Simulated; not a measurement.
# MgAl16N16: results and run times by method

The system is a supercell of composition MgAl16N16 with a charge of +2 per cell. A run at the HSE06 level (33 atoms, 1×1×1 shifted k mesh) took 19 s, on 8 threads of an AMD EPYC (Zen 3), building on an earlier run.

Cell: 33 atoms, edges of 6.260, 6.260 and 10.035 Å, angles of 90°, 90° and 120°, 10.32 Å³ per atom. Single points with forces, computed with an electronic-structure code. Settings: a 1×1×1 shifted k mesh; no spin polarisation. Hardware for each run: 8 threads of an AMD EPYC (Zen 3).
- LDA (plane waves to 420 eV with PAW (an earlier set)): 3.1 s; gap 5.50 eV, largest force 0.146 eV/Å
- PBE (plane waves to 550 eV with PAW (an earlier set)): 4.3 s; gap 5.62 eV, largest force 0.017 eV/Å
- r²SCAN (plane waves to 500 eV with PAW (an earlier set)): 5.3 s; gap 6.26 eV, largest force 0.123 eV/Å
- HSE06 (plane waves to 420 eV with PAW (an earlier set); started from an earlier run; also populations and analysis of states): 19 s; gap 6.99 eV, largest force 0.115 eV/Å

No ratio to PBE is drawn for r²SCAN or HSE06, since the runs differ in settings. The gap is 1.49 eV wider with HSE06 than with LDA.

The HSE06 run was launched with `dft run input.yaml --threads 8 --pin off --max-ram 19783MiB --backend cpu --events-out ev --progress --plain --runs-dir out`.

Each time is the wall time of a single run on a shared host, where other jobs can slow it. The program was a development build of December 2026, and later builds may differ in speed. Gaps lie between the cell's highest filled and lowest empty level on the k mesh. The 1×1×1 mesh is coarse, and a denser one would cost more. Results belong to these settings; their convergence is not shown here.
